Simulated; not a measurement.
# Ta2Al: results and run times by method

The system is a crystal of composition Ta2Al. A run at the r²SCAN level (3 atoms, 14×14×14 k mesh) finished in 35 s, on 1 thread of an AMD EPYC 7R43 (Zen 3). Every run below took under a minute.

Starting cell: 3 atoms, space group Immm, edges of 5.176 Å, angles of 146.3°, 136.7° and 55.9°, 17.43 Å³ per atom. Relaxation of cell and atoms, run with an electronic-structure code. Settings: plane waves to 420 eV with PAW; an 8×8×8 k mesh; no spin polarisation. PBE took 31 s on 1 thread of an AMD EPYC 7R43 (Zen 3). Result: relaxed volume 17.53 Å³/atom, no gap.

Another cell: 3 atoms, edges of 5.064 Å, angles of 140.6°, 139.9° and 57.5°, 17.54 Å³ per atom. Single point with forces and stress, computed with an electronic-structure code. Settings: plane waves to 500 eV with PAW; a 14×14×14 k mesh; no spin polarisation. r²SCAN took 35 s on 1 thread of an AMD EPYC 7R43 (Zen 3). Result: no gap, pressure −2.5 GPa, largest force 0.061 eV/Å.

The r²SCAN run was launched with `dft run input.yaml --threads 1 --pin off --max-ram 2560MiB --backend cpu --events-out ev --progress --plain --runs-dir out`.

Times are wall-clock times, each measured once on a shared host, where other jobs can slow it. The times of the program are those of a development build of December 2026. Results belong to these settings; their convergence is not shown here.
